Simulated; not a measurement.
# Cu7Al16: results and run times by method

The system is a supercell of composition Cu7Al16. A run at the r²SCAN level (23 atoms, 2×2×2 k mesh) took 5.0 s, on 8 threads of an Intel Xeon Platinum 8488C (Sapphire Rapids). Every run below took under a minute.

Cell: 23 atoms, edges of 7.777, 7.777 and 8.556 Å, angles of 56.6°, 56.6° and 66.7°, 15.55 Å³ per atom. Single points with forces, computed with an electronic-structure code. Settings: no spin polarisation. Each run used 8 threads of an Intel Xeon Platinum 8488C (Sapphire Rapids).

| Method | Basis | k mesh | Gap (eV) | Largest force (eV/Å) | Wall time |
| --- | --- | --- | --- | --- | --- |
| PBE | PAW (an earlier set), 420 eV | 4×4×4 | none | 0.193 | 16 s |
| r²SCAN | PAW (an earlier set), 500 eV | 2×2×2 | none | 0.088 | 5.0 s |

No cost ratio is given, since the runs differ in settings.

The r²SCAN run was launched with `dft run input.yaml --threads 8 --pin off --max-ram 18841MiB --backend cpu --events-out ev --progress --plain --runs-dir out`.

Times are wall-clock times, each measured once on a shared host, where other jobs can slow it. The times of the program are those of a development build of December 2026. The 2×2×2 mesh is coarse, and a denser one would cost more. Results belong to these settings; their convergence is not shown here.
